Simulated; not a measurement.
# The cost of calculations on CH7AlBFGe

CH7AlBFGe (SMILES [CH3][AlH][B](F)[GeH3]) has 12 atoms, and is taken here as neutral and with spin multiplicity 1. A run at the CCSD(T)/def2-TZVPP level (281 basis functions) finished in 5.4 min, on 4 threads of an AMD EPYC 7B13 (Zen 3). Every run below took under ten minutes.

Neighbour distances include: B–Ge 2.10 Å, Al–C 1.95 Å, Al–B 2.19 Å, B–F 1.33 Å. Single points, run with an electronic-structure code. Each run used 4 threads of an AMD EPYC 7B13 (Zen 3).

| Method | Basis | Energy (hartree) | Correlation energy (hartree) | HOMO–LUMO gap (eV) | Dipole (D) | Wall time | Notes |
| --- | --- | --- | --- | --- | --- | --- | --- |
| PBE-D4 | def2-TZVPP (281 functions) | −2485.87696 | – | 2.04 | 0.76 | 2.9 s | also forces |
| r²SCAN-D4 | def2-TZVPP (281 functions) | −2486.40513 | – | 2.43 | 0.82 | 5.5 s | also forces |
| B3LYP-D4 | def2-TZVPP (281 functions) | −2486.62393 | – | 3.65 | 0.82 | 6.0 s | also forces |
| PBE0-D4 | def2-TZVPP (281 functions) | −2485.97106 | – | 4.00 | – | 3.8 s |  |
| ωB97X-V | def2-TZVPP (281 functions) | −2486.24709 | – | 8.30 | – | 9.0 s |  |
| B2PLYP | def2-TZVPP (281 functions) | −2485.91783 | – | – | – | 7.0 s | 17 frozen orbitals |
| MP2 | def2-QZVPP (540 functions) | −2484.66903 | −1.17352 | – | – | 37 s | 17 frozen orbitals |
| CCSD(T) | def2-TZVPP (281 functions) | −2484.38188 | −0.94285 | – | – | 5.4 min | 17 frozen orbitals |

With matching settings and hardware, r²SCAN-D4/def2-TZVPP took about 1.9 times as long as PBE-D4/def2-TZVPP, and B3LYP-D4/def2-TZVPP about 2.1 times. No ratio to PBE-D4/def2-TZVPP is drawn for the other higher levels, since the runs differ in settings.

The CCSD(T)/def2-TZVPP run was launched with `dft run in.yaml --threads 4 --pin off --events-out ev --progress --plain --max-ram 10444MiB`.

Times are wall-clock times, each measured once on a host shared with other jobs, which makes it rough. The times of the program are those of a development build of December 2026. Unless noted, its times include a search for a lower state from other starts. The results hold for the settings shown, and need not be converged.
